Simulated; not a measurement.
# The cost of calculations on ZrTe2

ZrTe2 has 3 atoms, and is taken here with a charge of −1 and with spin multiplicity 2. A run at the CCSD(T)/def2-SVPD level (104 basis functions) finished in 14 s, on 4 threads of an Arm Neoverse V2, building on an earlier run.

Neighbour distances: Zr–Te 2.61 Å. Single points, computed with an electronic-structure code. Settings: unrestricted; no search from other starts. Hardware for each run: 4 threads of an Arm Neoverse V2.

| Method | Basis | Energy (hartree) | Correlation energy (hartree) | Wall time | Notes |
| --- | --- | --- | --- | --- | --- |
| PBE-D4 | def2-TZVPD (158 functions) | −583.25558 | – | 3.1 s | core potential; started from an earlier run |
| revPBE-D4 | def2-TZVPD (158 functions) | −583.38549 | – | 3.1 s | core potential; started from an earlier run |
| B97M-V | def2-TZVPD (158 functions) | −583.22179 | – | 12 s | core potential; started from an earlier run |
| r²SCAN-D4 | def2-TZVPD (158 functions) | −583.48110 | – | 8.5 s | core potential; started from an earlier run |
| HF | STO-3G (81 functions) | −16597.52117 | – | 2.4 s |  |
| PBE0-D4 | def2-TZVPD (158 functions) | −583.25847 | – | 4.6 s | core potential; started from an earlier run |
| r²SCAN0-D4 | def2-TZVPD (158 functions) | −583.38573 | – | 22 s | core potential; started from an earlier run |
| ωB97X-V | def2-TZVPD (158 functions) | −583.15646 | – | 34 s | core potential; started from an earlier run |
| MP2 | def2-TZVPD (158 functions) | −581.88555 | −1.21779 | 4.2 s | 8 frozen orbitals; core potential; started from an earlier run |
| RPA@PBE | def2-TZVPD (158 functions) | −582.20991 | −1.59775 | 6.5 s | 8 frozen orbitals; core potential; started from an earlier run |
| CCSD(T) | def2-SVPD (104 functions) | −581.16201 | −0.52063 | 14 s | 8 frozen orbitals; core potential; started from an earlier run |

No ratio to PBE-D4/def2-TZVPD is drawn for the higher levels, because of different settings or a start from an earlier run. The highest filled level lies above zero in at least one run, where the extra charge is then held only by the finite basis. The T1 diagnostic reaches 0.051, so coupled cluster is less dependable here than usual.

The CCSD(T)/def2-SVPD run was launched with `dft run in.yaml --threads 4 --pin off --events-out ev --progress --plain --max-ram 3916MiB`.

Times are wall-clock times, each measured once on a host shared with other jobs, which makes it rough. The program was a development build of December 2026, and later builds may differ in speed. The results hold for the settings shown, and need not be converged.
